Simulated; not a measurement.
# The cost of calculations on C10H16CuN2O2

C10H16CuN2O2 has 31 atoms, and is taken here with a charge of +1 and with spin multiplicity 3, which need not be its ground state. A run at the PBE0-D4/def2-TZVP level (575 basis functions) finished in 8.0 s, on one NVIDIA H100 GPU and 2 threads of an AMD EPYC 7R13 (Zen 3).

Neighbour distances include: Cu–O 1.97 Å, Cu–N 1.95 Å, C–O 1.28 Å, C–N 1.33 Å. Single points, computed with an electronic-structure code. Settings: def2-TZVP (575 functions); unrestricted; no search from other starts; density fitting. Hardware for each run: one NVIDIA H100 GPU and 2 threads of an AMD EPYC 7R13 (Zen 3).
- PBE-D4 (started from an earlier run): 6.5 s; energy −2290.24282 hartree
- HF (started from an earlier run): 7.0 s; energy −2285.67653 hartree
- PBE0-D4: 8.0 s; energy −2290.25716 hartree

No ratio to PBE-D4 is drawn for PBE0-D4, since the runs differ in settings. ⟨S²⟩ of the unrestricted determinant reaches 2.31, against 2.00 for a pure spin state.

The PBE0-D4 run was launched with `dft run in.yaml --threads 2 --pin off --events-out ev --progress --plain --max-ram 32768MiB --backend cuda --devices 0, --max-vram 18GiB`.

Times are wall-clock times, each measured once on a shared host, where other jobs can slow it. Other jobs may have used the GPU too. The program was a development build of December 2026, and later builds may differ in speed. Results belong to these settings; their convergence is not shown here.
